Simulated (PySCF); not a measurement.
C6H10GaNO at 2 levels of theory: results, times and hardware

C6H10GaNO (SMILES C[O][GaH2-][n+]1ccccc1) has 19 atoms, and is taken here as neutral and with spin multiplicity 1. An NMR calculation at the PBE0/pcSseg-1 level (227 basis functions) took 44 s in PySCF, on 1 thread of an Arm Neoverse V1. Every run below took under a minute.

Neighbour distances include: Ga–O 1.83 Å, Ga–N 2.09 Å, C–O 1.38 Å, C–N 1.34 Å. NMR calculations, run with PySCF 2.14.0 (with in-house routines). Settings: pcSseg-1 (227 functions); density fitting. Each run used 1 thread of an Arm Neoverse V1.

Method   Mean C shielding (ppm)  Mean H shielding (ppm)  HOMO–LUMO gap (eV)  Wall time  Notes
PBE0     54.9                    25.01                   5.22                44 s       continuum solvent, dimethylsulfoxide
ωB97X-D  55.0                    25.22                   7.80                58 s

No ratio is drawn from the two times, since the runs differ in settings.

Each time is the wall time of a single run on a shared host, where other jobs can slow it. The results hold for the settings shown, and need not be converged.
